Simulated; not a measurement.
# How long does r²SCAN take for BH2BrClF?

BH2BrClF has 6 atoms, and is taken here as neutral and with spin multiplicity 1. A geometry optimisation at the r²SCAN-D4/def2-SVP level (88 basis functions) took 29 s, on 2 threads of an Arm Neoverse V1. Every run below took under a minute.

Neighbour distances at the start: B–Br 2.00 Å, B–Cl 1.74 Å, B–F 1.31 Å, H–H 0.72 Å. No bond of normal length joins BBrClF and H2, which come within 2.33 Å. Geometry optimisation, run with an electronic-structure code. Settings: def2-SVP (88 functions). r²SCAN-D4 took 29 s on 2 threads of an Arm Neoverse V1. Result: energy −3159.71048 hartree, dipole 0.20 D.

Neighbour distances at the start: B–Br 2.00 Å, B–Cl 1.75 Å, B–F 1.32 Å, H–H 0.72 Å. No bond of normal length joins BBrClF and H2, which come within 2.33 Å. Geometry optimisation, run with an electronic-structure code. Settings: def2-SVP (88 functions). PBE took 12 s on 2 threads of an Arm Neoverse V2. Result: energy −3159.08930 hartree, dipole 0.25 D.

The r²SCAN-D4 run was launched with `dft run input.yaml --threads 2 --pin off --max-ram 3072MiB --backend cpu --events-out ev --progress --plain --runs-dir out`.

Times are wall-clock times, each measured once on a host shared with other jobs, which makes it rough. The times of the program are those of a development build of December 2026. Unless noted, its times include a search for a lower state from other starts. The results hold for the settings shown, and need not be converged.
